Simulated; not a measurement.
# The cost of calculations on Ti16B

The system is a supercell of composition Ti16B. A run at the r²SCAN level (17 atoms, 4×4×2 k mesh) needed 27 s, on 8 threads of an Arm Neoverse V1. Every run below took under a minute.

Cell: 17 atoms, edges of 5.879, 5.879 and 9.297 Å, angles of 90°, 90° and 120°, 16.37 Å³ per atom. Single points with forces, computed with an electronic-structure code. Settings: a 4×4×2 k mesh; no spin polarisation. Hardware for each run: 8 threads of an Arm Neoverse V1.
- LDA (plane waves to 420 eV with PAW (an earlier set)): 12 s; no gap, largest force 0.056 eV/Å
- PBEsol (plane waves to 420 eV with PAW (an earlier set)): 12 s; no gap, largest force 0.028 eV/Å
- r²SCAN (plane waves to 500 eV with PAW (an earlier set)): 27 s; no gap, largest force 0.050 eV/Å

No ratio to LDA is drawn for r²SCAN, since the runs differ in settings.

The r²SCAN run was launched with `dft run input.yaml --threads 8 --pin off --max-ram 19783MiB --backend cpu --events-out ev --progress --plain --runs-dir out`.

Each time is the wall time of a single run on a shared host, where other jobs can slow it. The times of the program are those of a development build of December 2026. The results hold for the settings shown, and need not be converged.
